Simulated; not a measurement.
# SnGeSiH4 at 2 levels of theory: results, times and hardware

SnGeSiH4 (SMILES [SiH][GeH]=[SnH2]) has 7 atoms, and is taken here as neutral and with spin multiplicity 1. A run at the r²SCAN-D4/def2-SVP level (96 basis functions) needed 1.8 s, on 2 threads of an Intel Xeon Platinum 8259CL (Cascade Lake). Every run below took under ten seconds.

Neighbour distances include: Sn–Ge 2.64 Å, Ge–Si 2.39 Å, Sn–H 1.82 to 1.93 Å, Ge–H 1.63 Å. Single points, run with an electronic-structure code. Each one ran with 2 threads of an Intel Xeon Platinum 8259CL (Cascade Lake).

| Method | Basis | Energy (hartree) | HOMO–LUMO gap (eV) | Wall time | Notes |
| --- | --- | --- | --- | --- | --- |
| r²SCAN-D4 | def2-SVP (96 functions) | −2582.78259 | 1.54 | 1.8 s | no search from other starts; core potential |
| HF | STO-3G (58 functions) | −8302.79745 | – | 1.2 s |  |

No cost ratio is given, since the runs differ in settings.

The r²SCAN-D4/def2-SVP run was launched with `dft run input.yaml --threads 2 --pin off --max-ram 4350MiB --events-out events.jsonl --progress --plain --runs-dir runs`.

Each time is the wall time of a single run on a shared host, where other jobs can slow it. The times of the program are those of a development build of December 2026. Unless noted, its times include a search for a lower state from other starts. Results belong to these settings; their convergence is not shown here.
